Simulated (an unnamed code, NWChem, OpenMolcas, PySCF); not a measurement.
# CH4F2OSi: results and run times by method

CH4F2OSi has 9 atoms, and is taken here as neutral and with spin multiplicity 1. A run at the CCSD(T)/def2-TZVPP level (222 basis functions) needed 2.0 min in the unnamed code, on 4 threads of an Intel Xeon at 2.5 GHz.

Neighbour distances include: Si–F 1.59 Å, Si–O 1.62 Å, Si–C 1.83 Å, O–H 0.96 Å. The geometry need not be a minimum. Single points, run with the unnamed code.

| Method | Basis | Energy (hartree) | Correlation energy (hartree) | HOMO–LUMO gap (eV) | Wall time | Hardware | Notes |
| --- | --- | --- | --- | --- | --- | --- | --- |
| LDA | def2-TZVPP (222 functions) | −601.94218 | – | – | 2.0 s | 4 threads, Intel Xeon at 2.5 GHz |  |
| PBE-D4 | def2-TZVPP (222 functions) | −604.81067 | – | – | 2.9 s | 4 threads, Intel Xeon at 2.5 GHz |  |
| B97M-V | def2-TZVPP (222 functions) | −605.11931 | – | – | 9.6 s | 4 threads, Intel Xeon at 2.5 GHz |  |
| r²SCAN-D4 | def2-TZVPP (222 functions) | −605.12191 | – | – | 6.0 s | 4 threads, Intel Xeon at 2.5 GHz |  |
| HF | STO-3G (33 functions) | −595.33928 | – | – | 0.25 s | 4 threads, Intel Xeon at 2.5 GHz |  |
| B3LYP-D4 | def2-TZVPP (222 functions) | −605.31926 | – | – | 3.9 s | 4 threads, Intel Xeon at 2.5 GHz |  |
| PBE0-D4 | def2-TZVPP (222 functions) | −604.84760 | – | 10.70 | 4.5 s | 4 threads, Intel Xeon at 2.5 GHz |  |
| ωB97M-V | def2-TZVPP (222 functions) | −605.17786 | – | – | 11 s | 4 threads, Intel Xeon at 2.5 GHz |  |
| PBE-QIDH | def2-TZVPP (222 functions) | −604.72804 | – | – | 8.1 s | 4 threads, Intel Xeon at 2.5 GHz | 9 frozen orbitals |
| MP2 | def2-QZVPP (418 functions) | −604.39610 | −1.11997 | – | 26 s | 4 threads, Intel Xeon at 2.5 GHz | 9 frozen orbitals |
| RPA@PBE | def2-TZVPP (222 functions) | −604.78030 | −1.58948 | – | 6.5 s | 4 threads, Intel Xeon at 2.5 GHz | 9 frozen orbitals |
| CCSD(T) | def2-TZVPP (222 functions) | −604.33426 | −1.08310 | – | 2.0 min | 4 threads, Intel Xeon at 2.5 GHz | 9 frozen orbitals |
| CCSD(T) | def2-TZVPP (222 functions) | −604.33426 | −1.08310 | – | 2.0 s | 1 × NVIDIA H100 + 4 threads, AMD EPYC 7R13 (Zen 3) | 9 frozen orbitals |

With matching settings and hardware, PBE-QIDH/def2-TZVPP took about 2.8 times as long as PBE-D4/def2-TZVPP, RPA@PBE/def2-TZVPP about 2.3 times and CCSD(T)/def2-TZVPP (CPU) about 41 times. No ratio to PBE-D4/def2-TZVPP is drawn for MP2/def2-QZVPP or CCSD(T)/def2-TZVPP (GPU), since the runs differ in hardware or settings.

Neighbour distances include: Si–F 1.59 Å, Si–O 1.62 Å, Si–C 1.83 Å, O–H 0.96 Å. Single points, computed with OpenMolcas 26.06. Settings: cc-pVDZ (94 functions). Each one ran with 1 thread of an Intel Xeon Platinum 8259CL (Cascade Lake).

| Method | Energy (hartree) | Correlation energy (hartree) | HOMO–LUMO gap (eV) | Dipole (D) | Notes |
| --- | --- | --- | --- | --- | --- |
| PBE | −604.61562 | – | 8.16 | 1.12 | also forces |
| r²SCAN | −604.93468 | – | 9.43 | 1.15 | also forces |
| HF | −603.06998 | – | 18.21 | 1.26 | also forces |
| B3LYP | −605.11598 | – | 10.29 | 1.16 | also forces |
| B2PLYP | −604.72299 | – | – | – | 9 frozen orbitals |
| MP2 | −603.86546 | −0.79548 | – | – | 9 frozen orbitals |

The geometry is the same as just above. Single points, run with PySCF 2.14.0. Each run used 1 thread of an Intel Xeon at 2.7 GHz.

| Method | Basis | Energy (hartree) | Correlation energy (hartree) | HOMO–LUMO gap (eV) | Dipole (D) | Notes |
| --- | --- | --- | --- | --- | --- | --- |
| PBE | pcseg-1 (94 functions) | −604.55883 | – | 8.12 | 1.12 | also forces |
| HF | def2-SVP (94 functions) | −602.72946 | – | 18.07 | 1.14 | also forces |
| PBE0 | def2-SVP (94 functions) | −604.32969 | – | 11.08 | 1.08 | also forces |
| CCSD(T) | 3-21G (57 functions) | −600.36063 | −0.51455 | – | – | 9 frozen orbitals |

The geometry is the same as just above. Single points, computed with NWChem 7.3.0. Each run used 1 thread of an Intel Xeon Platinum 8259CL (Cascade Lake).

| Method | Basis | Energy (hartree) | Correlation energy (hartree) | HOMO–LUMO gap (eV) | Dipole (D) | Notes |
| --- | --- | --- | --- | --- | --- | --- |
| PBE | cc-pVDZ (94 functions) | −604.61562 | – | 8.16 | 1.12 | also forces |
| HF | cc-pVDZ (94 functions) | −603.06998 | – | 18.21 | 1.26 | also forces |
| B3LYP | 6-31G* | −605.10294 | – | – | – | Cartesian functions; also forces |
| MP2 | cc-pVDZ (94 functions) | −603.86546 | −0.79548 | – | – | 9 frozen orbitals; also forces |
| CCSD(T) | cc-pVDZ (94 functions) | −603.90913 | −0.83915 | – | – | 9 frozen orbitals |

No ratio to PBE/cc-pVDZ is drawn for B3LYP/6-31G*, MP2/cc-pVDZ or CCSD(T)/cc-pVDZ, since the runs differ in settings. MP2/cc-pVDZ gives 95 % of the correlation energy of CCSD(T)/cc-pVDZ.

The CCSD(T)/def2-TZVPP (CPU) run was launched with `dft run in.yaml --threads 4 --pin off --events-out ev --progress --plain --max-ram 9574MiB`.

Each time is the wall time of a single run on a shared host, where other jobs can slow it. Other jobs may have used the GPU too. The unnamed code was a development build of December 2026, and later builds may differ in speed. Unless noted, its times include a search for a lower state from other starts. Results belong to these settings; their convergence is not shown here.
